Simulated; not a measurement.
# How long does PBE0-DH take for C3H6BN?

C3H6BN has 11 atoms, and is taken here as neutral and with spin multiplicity 3, which need not be its ground state. A run at the PBE0-DH/cc-pVTZ-DK level (234 basis functions) needed 24 s, on 2 threads of an Intel Xeon 6975P-C (Granite Rapids). Every run below took under a minute.

Neighbour distances include: C–N 1.32 Å, C–C 1.39 to 1.66 Å, B–C 1.61 Å, N–H 1.00 Å. Single point, computed with an electronic-structure code. Settings: def2-SVP (100 functions); restricted open-shell. LDA took 2.0 s on 2 threads of an Intel Xeon 6975P-C (Granite Rapids). Result: energy −195.30486 hartree.

Another geometry was used too. Neighbour distances include: C–N 1.48 Å, C–C 1.55 to 1.85 Å, B–C 1.81 Å, N–H 1.12 Å. The geometry need not be a minimum. Single point with forces, run with an electronic-structure code. Settings: cc-pVTZ-DK (234 functions); unrestricted; scalar-relativistic. PBE0-DH (5 frozen orbitals) took 24 s on 2 threads of an Intel Xeon 6975P-C (Granite Rapids). Result: energy −197.09251 hartree.

The PBE0-DH/cc-pVTZ-DK run was launched with `dft run in.yaml --threads 2 --pin off --events-out ev --progress --plain --max-ram 4352MiB`.

Times are wall-clock times, each measured once on a shared host, where other jobs can slow it. The program was a development build of December 2026, and later builds may differ in speed. Unless noted, its times include a search for a lower state from other starts. The results hold for the settings shown, and need not be converged.
